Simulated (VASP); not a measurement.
# Rb4BaSe3: results and run times by method

The system is a crystal of composition Rb4BaSe3. A run at the r²SCAN level (8 atoms, 6×4×4 k mesh) needed 45 min in VASP, with 1 MPI rank on an Intel Xeon.

Cell: 8 atoms, space group C2, edges of 5.813, 6.552 and 10.216 Å, angles of 97.6°, 106.6° and 90°, 46.17 Å³ per atom. Single points with forces and stress, run with VASP 6.6.1. Settings: a 6×4×4 k mesh; no spin polarisation.

| Method | Basis | Gap (eV) | Pressure (GPa) | Largest force (eV/Å) | Wall time | Hardware |
| --- | --- | --- | --- | --- | --- | --- |
| PBE | PAW (Ba_sv, Rb_sv, Se), 500 eV | 1.61 | 0.1 | 0.040 | 14 min | 1 MPI rank, AMD EPYC (Zen 5) |
| r²SCAN | PAW (Ba_sv, Rb_sv, Se), 550 eV | 1.97 | −0.2 | 0.081 | 45 min | 1 MPI rank, Intel Xeon |

No cost ratio is given, since the runs differ in hardware and settings. The time of r²SCAN includes a first step with PBE, which took 15 min.

Each step of the r²SCAN run was launched with `mpirun -np 1 vasp_std > vasp.out`.

Each time is the wall time of a single run on a host shared with other jobs, which makes it rough. Gaps are read on the k mesh, which can miss the band edges. The results hold for the settings shown, and need not be converged.
